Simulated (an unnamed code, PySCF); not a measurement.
# Timings for C4H6F4: r²SCAN, CCSD(T) and more

C4H6F4 (SMILES CC(CF)C(F)(F)F) has 14 atoms, and is taken here as neutral and with spin multiplicity 1. A run at the CCSD(T)/def2-SVP level (142 basis functions) needed 2.1 min in the unnamed code, on 2 threads of an Intel Xeon at 2.5 GHz (Skylake/Cascade Lake).

Neighbour distances: C–F 1.33 to 1.37 Å, C–C 1.51 to 1.52 Å, C–H 1.10 Å. Single points, computed with the unnamed code. Each run used 2 threads of an Intel Xeon at 2.5 GHz (Skylake/Cascade Lake).
- MP2 (def2-TZVPP, 332 functions; 8 frozen orbitals): 37 s; energy −554.63933 hartree, correlation energy −1.66412 hartree
- CCSD(T) (def2-SVP, 142 functions; 8 frozen orbitals): 2.1 min; energy −553.67140 hartree, correlation energy −1.36635 hartree

No ratio is drawn from the two times, since the runs differ in settings.

Another geometry was used too. Neighbour distances: C–F 1.34 to 1.37 Å, C–C 1.52 to 1.53 Å, C–H 1.09 to 1.10 Å. NMR calculation with field gradients, computed with PySCF 2.14.0 (with in-house routines). Settings: pcSseg-1 (166 functions); density fitting; PBE0. Result: mean C shielding 117.2 ppm, mean H shielding 28.98 ppm, HOMO–LUMO gap 11.39 eV.

Another geometry was used too. Neighbour distances: C–F 1.34 to 1.37 Å, C–C 1.53 Å, C–H 1.09 to 1.10 Å. Single point, run with the unnamed code. Settings: def2-SVP (142 functions); no search from other starts. r²SCAN-D4 took 5.7 s on 2 threads of an Intel Xeon at 2.5 GHz (Skylake/Cascade Lake). Result: energy −554.74151 hartree, HOMO–LUMO gap 9.75 eV.

The CCSD(T)/def2-SVP run was launched with `dft run input.yaml --threads 2 --pin off --max-ram 5220MiB --events-out events.jsonl --progress --plain --runs-dir runs`.

Each time is the wall time of a single run on a shared host, where other jobs can slow it. The times of the unnamed code are those of a development build of December 2026. Unless noted, its times include a search for a lower state from other starts. The results hold for the settings shown, and need not be converged.
